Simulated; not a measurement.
# How long does CCSD(T) take for Ga2F4?

Ga2F4 has 6 atoms, and is taken here as neutral and with spin multiplicity 1. A run at the CCSD(T)/def2-SVP level (120 basis functions) took 3.5 s, on one NVIDIA H100 GPU and 2 threads of an AMD EPYC 7R13 (Zen 3), building on an earlier run. Every run below took under a minute.

Neighbour distances: Ga–Ga 2.40 Å, Ga–F 1.74 Å. Single points, run with an electronic-structure code. Settings: no search from other starts.

| Method | Basis | Energy (hartree) | Correlation energy (hartree) | HOMO–LUMO gap (eV) | Wall time | Hardware | Notes |
| --- | --- | --- | --- | --- | --- | --- | --- |
| PBE-D4 | def2-TZVP (220 functions) | −4248.51135 | – | 5.21 | 2.9 s | 2 threads, AMD EPYC 7R13 (Zen 3) | started from an earlier run |
| r²SCAN-D4 | def2-TZVP (220 functions) | −4249.28255 | – | 5.78 | 6.5 s | 2 threads, AMD EPYC 7R13 (Zen 3) | started from an earlier run; also forces |
| HF | 6-31G (90 functions) | −4243.73450 | – | 13.36 | 1.0 s | 2 threads, AMD EPYC 7R13 (Zen 3) |  |
| PBE0-D4 | def2-TZVP (220 functions) | −4248.57723 | – | 7.43 | 6.5 s | 2 threads, AMD EPYC 7R13 (Zen 3) | started from an earlier run |
| ωB97M-V | def2-TZVP (220 functions) | −4249.16617 | – | 11.35 | 14 s | 2 threads, AMD EPYC 7R13 (Zen 3) | started from an earlier run |
| ωB97X-V | def2-TZVP (220 functions) | −4248.97001 | – | 11.66 | 12 s | 2 threads, AMD EPYC 7R13 (Zen 3) | started from an earlier run |
| PBE-QIDH | def2-SVPD (168 functions) | −4246.81143 | – | – | 10 s | 2 threads, AMD EPYC 7R13 (Zen 3) | 22 frozen orbitals; unrestricted |
| MP2 | def2-TZVP (220 functions) | −4246.06962 | −1.43370 | – | 6.0 s | 2 threads, AMD EPYC 7R13 (Zen 3) | 22 frozen orbitals; started from an earlier run |
| RPA@PBE | def2-TZVP (220 functions) | −4246.62446 | −2.11392 | – | 7.0 s | 2 threads, AMD EPYC 7R13 (Zen 3) | 22 frozen orbitals; started from an earlier run |
| CCSD(T) | def2-SVP (120 functions) | −4244.78721 | −1.16210 | – | 3.5 s | 1 × NVIDIA H100 + 2 threads, AMD EPYC 7R13 (Zen 3) | 22 frozen orbitals; started from an earlier run |

No ratio to PBE-D4/def2-TZVP is drawn for the higher levels, because of different hardware or settings or a start from an earlier run.

The CCSD(T)/def2-SVP run was launched with `dft run in.yaml --threads 2 --pin off --events-out ev --progress --plain --max-ram 32768MiB --backend cuda --devices 0, --max-vram 18GiB`.

Times are wall-clock times, each measured once on a host shared with other jobs, which makes it rough. Other jobs may have used the GPU too. The times of the program are those of a development build of December 2026. Results belong to these settings; their convergence is not shown here.
